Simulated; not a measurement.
# Timings for SiH2S2Cl2: PBE, PBE0 and more

SiH2S2Cl2 has 7 atoms, and is taken here as neutral and with spin multiplicity 3, which need not be its ground state. A run at the PBE0-D4/def2-TZVP level (197 basis functions) finished in 9.5 s, on 4 threads of an Arm Neoverse V2.

Neighbour distances: Si–Cl 2.08 Å, Si–S 2.14 Å, S–H 1.36 Å. Single points, run with an electronic-structure code. Settings: def2-TZVP (197 functions); unrestricted; no search from other starts. Each one ran with 4 threads of an Arm Neoverse V2.

| Method | Energy (hartree) | Wall time | Notes |
| --- | --- | --- | --- |
| PBE-D4 | −2006.68076 | 5.5 s | started from an earlier run |
| r²SCAN-D4 | −2007.38930 | 14 s | started from an earlier run |
| PBE0-D4 | −2006.82985 | 9.5 s |  |

No ratio to PBE-D4 is drawn for r²SCAN-D4 or PBE0-D4, because of different settings or a start from an earlier run.

The PBE0-D4 run was launched with `dft run in.yaml --threads 4 --pin off --events-out ev --progress --plain --max-ram 3916MiB`.

Times are wall-clock times, each measured once on a shared host, where other jobs can slow it. The times of the program are those of a development build of December 2026. Results belong to these settings; their convergence is not shown here.
